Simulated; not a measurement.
Timings for InH2O: PBE, full CI and more

InH2O (SMILES [OH][InH]) has 4 atoms, and is taken here as neutral and with spin multiplicity 4, which need not be its ground state. A run at the full CI/STO-3G level (34 basis functions) took 21 s, on 1 thread of an Arm Neoverse V2. Every run below took under a minute.

Neighbour distances: In–O 2.00 Å, In–H 1.77 Å, O–H 0.96 Å. Single points, computed with an electronic-structure code. Settings: STO-3G (34 functions); unrestricted. Hardware for each run: 1 thread of an Arm Neoverse V2.

Method     Energy (hartree)  Correlation energy (hartree)  Wall time  Notes
BLYP       −5759.84336       –                             6.0 s
PBE        −5759.33136       –                             6.0 s
r²SCAN     −5760.16879       –                             19 s
HF         −5757.70011       –                             0.92 s
B3LYP      −5759.99013       –                             4.2 s
CAM-B3LYP  −5760.13423       –                             8.7 s
PBE0       −5759.65287       –                             8.1 s
B2PLYP     −5759.42039       –                             4.2 s      19 frozen orbitals
MP2        −5757.73444       −0.03433                      0.72 s     19 frozen orbitals
CCSD(T)    −5757.75244       −0.05233                      1.0 s      19 frozen orbitals
CCSDT      −5757.75264       −0.05253                      2.1 s      19 frozen orbitals
CCSDT(Q)   −5757.75264       −0.05253                      2.7 s      19 frozen orbitals
full CI    −5757.75261       –                             21 s       19 frozen orbitals

No ratio to PBE is drawn for the higher levels, because of different settings or searches for a lower state. CCSDT(Q) lies 0.20 millihartree below CCSD(T).

The full CI run was launched with:
    dft run job.yaml --threads 1 --pin off --max-ram 2610MiB --events-out events.jsonl --progress --plain --runs-dir runs

Times are wall-clock times, each measured once on a shared host, where other jobs can slow it. The times of the program are those of a development build of December 2026. Unless noted, its times include a search for a lower state from other starts. The results hold for the settings shown, and need not be converged.
